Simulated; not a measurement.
# The cost of calculations on CH2Cl2FGa

CH2Cl2FGa (SMILES F[CH](Cl)[GaH][Cl]) has 7 atoms, and is taken here as neutral and with spin multiplicity 3, which need not be its ground state. A run at the BHLYP-D3(BJ)/pcseg-2 level (199 basis functions) took 2.5 s, on 4 threads of an AMD EPYC 9R45 (Zen 5).

Neighbour distances include: Ga–Cl 2.14 Å, Ga–C 1.99 Å, C–Cl 1.81 Å, C–F 1.35 Å. Single point, computed with an electronic-structure code. Settings: STO-3G (48 functions); unrestricted. B97 took 3.8 s on 4 threads of an AMD EPYC 9R45 (Zen 5). Result: energy −2949.60468 hartree.

Another geometry was used too. Neighbour distances: Ga–Cl 2.67 Å. No bond of normal length joins its 6 pieces, which come within 1.36 Å. The geometry need not be a minimum. Single point with forces, computed with an electronic-structure code. Settings: pcseg-2 (199 functions); unrestricted; no search from other starts. BHLYP-D3(BJ) took 2.5 s on 4 threads of an AMD EPYC 9R45 (Zen 5). Result: energy −2984.16504 hartree, dipole 6.59 D.

The BHLYP-D3(BJ)/pcseg-2 run was launched with `dft run in.yaml --threads 4 --pin off --events-out ev --progress --plain --max-ram 10444MiB`.

Times are wall-clock times, each measured once on a host shared with other jobs, which makes it rough. The program was a development build of December 2026, and later builds may differ in speed. Unless noted, its times include a search for a lower state from other starts. The results hold for the settings shown, and need not be converged.
